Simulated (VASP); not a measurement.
# What PBEsol and HSE06 cost for WBAsSe2

The system is an interface cell of composition WBAsSe2. A run at the HSE06 level (5 atoms, 6×6×1 k mesh) finished in 42 min in VASP, with 1 MPI rank on an Intel Xeon.

Cell: 5 atoms, edges of 3.330, 3.330 and 21.560 Å, angles of 90°, 90° and 120°. Single points with forces and stress, computed with VASP 6.6.1. Settings: no spin polarisation.
- PBEsol (plane waves to 420 eV with PAW (As, B, Se, W_sv); 12×12×1 mesh; also fields on a grid): 1.8 min with 1 MPI rank on an Intel Xeon; gap 0.61 eV, largest force 0.022 eV/Å
- r²SCAN+rVV10 (plane waves to 460 eV with PAW (As, B, Se, W_sv); 12×12×1 mesh): 8.1 min with 1 MPI rank on an Intel Xeon Platinum 8375C (Ice Lake); gap 0.84 eV, largest force 0.083 eV/Å
- HSE06 (plane waves to 420 eV with PAW (As, B, Se, W_sv); 6×6×1 mesh): 42 min with 1 MPI rank on an Intel Xeon; gap 1.03 eV, largest force 0.246 eV/Å

No ratio to PBEsol is drawn for r²SCAN+rVV10 or HSE06, since the runs differ in hardware or settings. The times of r²SCAN+rVV10 and HSE06 include a first step with PBE, which took 2.2 min and 34 s.

Each step of the HSE06 run was launched with `mpirun -np 1 vasp_std > vasp.out`.

Times are wall-clock times, each measured once on a shared host, where other jobs can slow it. Gaps lie between the cell's highest filled and lowest empty level on the k mesh. Results belong to these settings; their convergence is not shown here.
